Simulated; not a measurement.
Timings for Ti2H2: PBE, PBE0 and more

Ti2H2 has 4 atoms, and is taken here with a charge of +1 and with spin multiplicity 2. A run at the PBE0-D4/def2-TZVP level (102 basis functions) took 8.5 s, on 4 threads of an Arm Neoverse V1. Every run below took under a minute.

Neighbour distances: Ti–Ti 1.89 Å, Ti–H 1.74 Å. Single points, computed with an electronic-structure code. Settings: def2-TZVP (102 functions); unrestricted. Each one ran with 4 threads of an Arm Neoverse V1.

Method     Energy (hartree)  Wall time  Notes
PBE-D4     −1699.23433       2.3 s      no search from other starts; started from an earlier run
r²SCAN-D4  −1699.59918       53 s       no search from other starts; started from an earlier run
PBE0-D4    −1699.24690       8.5 s

No ratio to PBE-D4 is drawn for r²SCAN-D4 or PBE0-D4, because of different settings or a start from an earlier run. ⟨S²⟩ of the unrestricted determinant reaches 1.20, against 0.75 for a pure spin state.

The PBE0-D4 run was launched with:
    dft run in.yaml --threads 4 --pin off --events-out ev --progress --plain --max-ram 3916MiB

Each time is the wall time of a single run on a shared host, where other jobs can slow it. The times of the program are those of a development build of December 2026. Unless noted, its times include a search for a lower state from other starts. The results hold for the settings shown, and need not be converged.
